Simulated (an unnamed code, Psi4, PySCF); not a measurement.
The cost of calculations on YCl2F

YCl2F (SMILES [F][Y]([Cl])[Cl]) has 4 atoms, and is taken here as neutral and with spin multiplicity 1. A run at the CCSD(T)/def2-TZVPP level (171 basis functions) needed 11 s in the unnamed code, on 4 threads of an Arm Neoverse V2.

Neighbour distances: Y–Cl 2.45 Å, Y–F 1.97 Å. Single points, computed with the unnamed code. Settings: core potential. Each one ran with 4 threads of an Arm Neoverse V2.

Method      Basis                       Energy (hartree)  Correlation energy (hartree)  HOMO–LUMO gap (eV)  Dipole (D)  Wall time  Notes
LDA         def2-TZVPP (171 functions)  −1055.19170       –                             4.12                –           0.61 s
BLYP-D4     def2-TZVPP (171 functions)  −1058.87637       –                             3.97                –           1.2 s
B97M-V      def2-TZVPP (171 functions)  −1058.65123       –                             4.79                –           5.0 s
r²SCAN-D4   def2-TZVPP (171 functions)  −1058.83009       –                             4.96                0.60        3.1 s      also forces
HSE06-D4    def2-TZVPP (171 functions)  −1058.48453       –                             5.57                –           1.6 s
PBE0-D4     def2-TZVPP (171 functions)  −1058.50530       –                             6.34                –           1.4 s
r²SCANh-D4  def2-TZVPP (171 functions)  −1058.81003       –                             5.72                –           3.2 s
PBE-QIDH    def2-TZVPP (171 functions)  −1058.27344       –                             –                   –           2.7 s      11 frozen orbitals
MP2         def2-QZVPP (278 functions)  −1057.70984       −0.98972                      –                   –           3.9 s      11 frozen orbitals
RPA@PBE     def2-TZVPP (171 functions)  −1057.98151       −1.35352                      –                   –           2.3 s      11 frozen orbitals
CCSD(T)     def2-TZVPP (171 functions)  −1057.62412       −0.93842                      –                   –           11 s       11 frozen orbitals

On like hardware and at like settings, PBE-QIDH/def2-TZVPP took about 2.1 times as long as BLYP-D4/def2-TZVPP, RPA@PBE/def2-TZVPP about 1.8 times and CCSD(T)/def2-TZVPP about 8.8 times. No ratio to BLYP-D4/def2-TZVPP is drawn for r²SCAN-D4/def2-TZVPP or MP2/def2-QZVPP, since the runs differ in settings.

Neighbour distances: Y–Cl 2.45 Å, Y–F 1.97 Å. Single points, computed with PySCF 2.14.0. Settings: def2-TZVPP (171 functions); density fitting; core potential. Each one ran with 2 threads of an Intel Xeon Platinum 8175M (Skylake).

Method     Energy (hartree)  Correlation energy (hartree)  HOMO–LUMO gap (eV)  Dipole (D)  Notes
PBE-D4     −1058.44769       –                             4.17                0.60
r²SCAN-D4  −1058.83021       –                             4.97                0.63
ωB97M-V    −1058.77221       –                             10.06               0.60
B2PLYP     −1058.52441       –                             –                   –           11 frozen orbitals
MP2        −1057.55995       −0.87432                      –                   –           11 frozen orbitals
CCSD(T)    −1057.62477       −0.93914                      –                   –           11 frozen orbitals

MP2 gives 93 % of the correlation energy of CCSD(T).

Neighbour distances: Y–Cl 2.45 Å, Y–F 1.97 Å. Single points, run with Psi4 1.11. Settings: density fitting; core potential. Each one ran with 2 threads of an Intel Xeon Platinum 8375C (Ice Lake).

Method     Basis                       Energy (hartree)  Correlation energy (hartree)  HOMO–LUMO gap (eV)  Dipole (D)  Notes
PBE-D4     def2-TZVPP (171 functions)  −1058.44770       –                             4.17                0.61
r²SCAN-D4  def2-TZVPP (171 functions)  −1058.82998       –                             4.96                0.65
ωB97M-V    def2-TZVPP (171 functions)  −1058.77212       –                             10.09               0.62
MP2        def2-QZVPP (278 functions)  −1057.70953       −0.98946                      –                   –           11 frozen orbitals; density fitting for correlation
CCSD(T)    def2-TZVPP (171 functions)  −1057.62515       −0.93948                      –                   –           11 frozen orbitals; density fitting for correlation

No ratio to PBE-D4/def2-TZVPP is drawn for the higher levels, since the runs differ in settings.

The CCSD(T)/def2-TZVPP (unnamed code) run was launched with:
    dft run in.yaml --threads 4 --pin off --events-out ev --progress --plain --max-ram 10444MiB

Times are wall-clock times, each measured once on a host shared with other jobs, which makes it rough. The unnamed code was a development build of December 2026, and later builds may differ in speed. Unless noted, its times include a search for a lower state from other starts. The results hold for the settings shown, and need not be converged.
